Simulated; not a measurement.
# The cost of calculations on C2H2Zn

C2H2Zn has 5 atoms, and is taken here with a charge of +1 and with spin multiplicity 2. A run at the CCSD(T)/def2-TZVPP level (154 basis functions) finished in 60 s, on 2 threads of an Arm Neoverse V2. Every run below took under five minutes.

Neighbour distances: C–C 1.20 Å, C–H 1.06 Å. No bond of normal length joins C2H2 and Zn, which come within 3.81 Å. Single points, run with an electronic-structure code. Settings: unrestricted. Each run used 2 threads of an Arm Neoverse V2.

| Method | Basis | Energy (hartree) | Correlation energy (hartree) | Wall time | Notes |
| --- | --- | --- | --- | --- | --- |
| PBE-D4 | def2-TZVPP (154 functions) | −1856.06276 | – | 4.7 s |  |
| r²SCAN-D4 | def2-TZVPP (154 functions) | −1856.36220 | – | 7.5 s |  |
| B3LYP-D4 | def2-TZVPP (154 functions) | −1856.49419 | – | 5.5 s |  |
| PBE0-D4 | def2-TZVPP (154 functions) | −1856.08415 | – | 4.5 s |  |
| ωB97M-V | def2-TZVPP (154 functions) | −1856.29645 | – | 11 s |  |
| B2PLYP | def2-TZVPP (154 functions) | −1856.08652 | – | 8.5 s | 11 frozen orbitals |
| MP2 | def2-QZVPP (274 functions) | −1855.23556 | −0.80293 | 15 s | 11 frozen orbitals |
| CCSD(T) | def2-TZVPP (154 functions) | −1855.13825 | −0.74975 | 60 s | 11 frozen orbitals |

No ratio to PBE-D4/def2-TZVPP is drawn for the higher levels, because of different settings or searches for a lower state.

The CCSD(T)/def2-TZVPP run was launched with `dft run in.yaml --threads 2 --pin off --events-out ev --progress --plain --max-ram 4352MiB`.

Times are wall-clock times, each measured once on a shared host, where other jobs can slow it. The program was a development build of December 2026, and later builds may differ in speed. Unless noted, its times include a search for a lower state from other starts. The results hold for the settings shown, and need not be converged.
